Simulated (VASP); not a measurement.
# Timings for Au4B: PBEsol and r²SCAN

The system is a slab of composition Au4B. A run at the r²SCAN level (5 atoms, 12×12×1 k mesh) took 14 min in VASP, with 1 MPI rank on an AMD EPYC (Zen 5).

Cell: 5 atoms, edges of 2.865, 2.865 and 26.186 Å, angles of 90°, 90° and 120°. Single point with forces and stress, computed with VASP 6.6.1. Settings: plane waves to 420 eV with PAW (Au, B); a 12×12×1 k mesh; no spin polarisation. PBEsol took 2.8 min with 1 MPI rank on an Intel Xeon 6975P-C (Granite Rapids). Result: no gap, largest force 0.052 eV/Å.

Another structure of this composition: 5 atoms, edges of 2.916, 2.916 and 26.143 Å, angles of 90°, 90° and 120°. Single point with forces, stress and fields on a grid, run with VASP 6.6.1. Settings: plane waves to 520 eV with PAW (Au, B); a 12×12×1 k mesh; no spin polarisation. r²SCAN took 14 min with 1 MPI rank on an AMD EPYC (Zen 5). Result: no gap, largest force 0.072 eV/Å.

The time of r²SCAN includes a first step with PBE, which took 3.0 min.

Each step of the r²SCAN run was launched with `mpirun -np 1 vasp_std > vasp.out`.

Times are wall-clock times, each measured once on a shared host, where other jobs can slow it. Results belong to these settings; their convergence is not shown here.
